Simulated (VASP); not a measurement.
# The cost of calculations on Zr2Pb3C3

The system is a crystal of composition Zr2Pb3C3. A run at the r²SCAN level (8 atoms, 6×6×6 k mesh) took 50 min in VASP, with 1 MPI rank on an Intel Xeon.

Cell: 8 atoms, space group Cmmm, edges of 6.719, 6.719 and 6.735 Å, angles of 90°, 90° and 130.6°, 28.84 Å³ per atom. Single points with forces and stress, run with VASP 6.6.1. Settings: a 6×6×6 k mesh; no spin polarisation. Each one ran with 1 MPI rank on an Intel Xeon.

| Method | Basis | Gap (eV) | Pressure (GPa) | Largest force (eV/Å) | Wall time | Notes |
| --- | --- | --- | --- | --- | --- | --- |
| PBE | PAW (C, Pb_d, Zr_sv), 600 eV | none | 0.0 | 0.029 | 16 min | also fields on a grid |
| r²SCAN | PAW (C, Pb_d, Zr_sv), 660 eV | none | −1.1 | 0.245 | 50 min |  |

No cost ratio is given, since the runs differ in settings. The time of r²SCAN includes a first step with PBE, which took 13 min.

Each step of the r²SCAN run was launched with `mpirun -np 1 vasp_std > vasp.out`.

Times are wall-clock times, each measured once on a host shared with other jobs, which makes it rough. The results hold for the settings shown, and need not be converged.
